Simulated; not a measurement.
K2PdC2 at 2 levels of theory: results, times and hardware

The system is a crystal of composition K2PdC2. A relaxation of cell and atoms at the r²SCAN level (5 atoms, 6×6×6 k mesh) finished in 2.8 min, on 1 thread of an Arm Neoverse V2.

Starting cell: 5 atoms, space group I4/mmm, edges of 6.681 Å, angles of 140.8°, 140.8° and 56.6°, 23.64 Å³ per atom. Relaxations of cell and atoms, computed with an electronic-structure code. Settings: a 6×6×6 k mesh; no spin polarisation.

Method  Basis        Relaxed volume (Å³/atom)  Gap (eV)  Wall time  Hardware
PBE     PAW, 420 eV  21.29                     0.15      63 s       1 thread, Arm Neoverse V1
r²SCAN  PAW, 500 eV  20.21                     0.38      2.8 min    1 thread, Arm Neoverse V2

No ratio is drawn from the two times, since the runs differ in hardware and settings.

The r²SCAN run was launched with:
    dft run input.yaml --threads 1 --pin off --max-ram 3072MiB --backend cpu --events-out ev --progress --plain --runs-dir out

Each time is the wall time of a single run on a shared host, where other jobs can slow it. The program was a development build of December 2026, and later builds may differ in speed. Gaps are read on the k mesh, which can miss the band edges. Results belong to these settings; their convergence is not shown here.
